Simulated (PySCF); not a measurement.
# What B97-2 and PBE0 cost for C8H4S

C8H4S (SMILES C#CC#CC(=S)C#CC) has 13 atoms, and is taken here as neutral and with spin multiplicity 1. A run at the PBE0/def2-SVP level (150 basis functions) took 8.0 s in PySCF, on 1 thread of an Arm Neoverse V2.

Neighbour distances: C–S 1.66 Å, C–C 1.21 to 1.44 Å, C–H 1.05 to 1.09 Å. NMR calculation, computed with PySCF 2.14.0 (with in-house routines). Settings: pcSseg-1 (180 functions); density fitting; continuum solvent, chloroform. B97-2 took 20 s on 1 thread of an Arm Neoverse V2. Result: mean C shielding 90.1 ppm, mean H shielding 28.94 ppm, HOMO–LUMO gap 3.02 eV.

The geometry is the same as above. Single point, run with PySCF 2.14.0 (with in-house routines). Settings: def2-SVP (150 functions); density fitting; continuum solvent, chloroform. PBE0 took 8.0 s on 1 thread of an Arm Neoverse V2. Result: energy −704.37807 hartree, HOMO–LUMO gap 3.26 eV, dipole 4.33 D.

Times are wall-clock times, each measured once on a shared host, where other jobs can slow it. The results hold for the settings shown, and need not be converged.
